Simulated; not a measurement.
What PBEsol and HSE06 cost for Cd4TeSe3

The system is a periodic cell of composition Cd4TeSe3. A run at the HSE06 level (64 atoms, 1×1×1 shifted k mesh) took 66 s, on one NVIDIA GB200 GPU and 8 threads of an Arm Neoverse V2. Every run below took under five minutes.

Cell: 64 atoms, space group P1, edges of 12.365 Å, angles of 90°, 29.54 Å³ per atom. Single point with forces, populations and analysis of states, computed with an electronic-structure code. Settings: plane waves to 420 eV with PAW; a 1×1×1 shifted k mesh; no spin polarisation; symmetry off. HSE06 took 66 s on one NVIDIA GB200 GPU and 8 threads of an Arm Neoverse V2. Result: gap 2.39 eV, largest force 0.025 eV/Å.

Starting cell: 64 atoms, space group P1, edges of 12.365 Å, angles of 90°, 29.54 Å³ per atom. Its atoms' positions may differ from those above. Relaxation of the atoms and part of the cell, run with an electronic-structure code. Further output: populations. Settings: plane waves to 420 eV with PAW; a 1×1×1 shifted k mesh; no spin polarisation; symmetry off. PBEsol took 7.3 s on one NVIDIA GB200 GPU and 8 threads of an Arm Neoverse V2. Result: relaxed volume 29.54 Å³/atom, gap 1.47 eV.

The HSE06 run was launched with:
    dft run in.yaml --threads 8 --pin off --max-ram 118750MiB --runs-dir r --events-out ev --progress --plain --backend cuda --devices 0, --max-vram 170GiB

Each time is the wall time of a single run on a shared host, where other jobs can slow it. Other jobs may have used the GPU too. The program was a development build of December 2026, and later builds may differ in speed. Gaps are read on the k mesh, which can miss the band edges. Results belong to these settings; their convergence is not shown here.
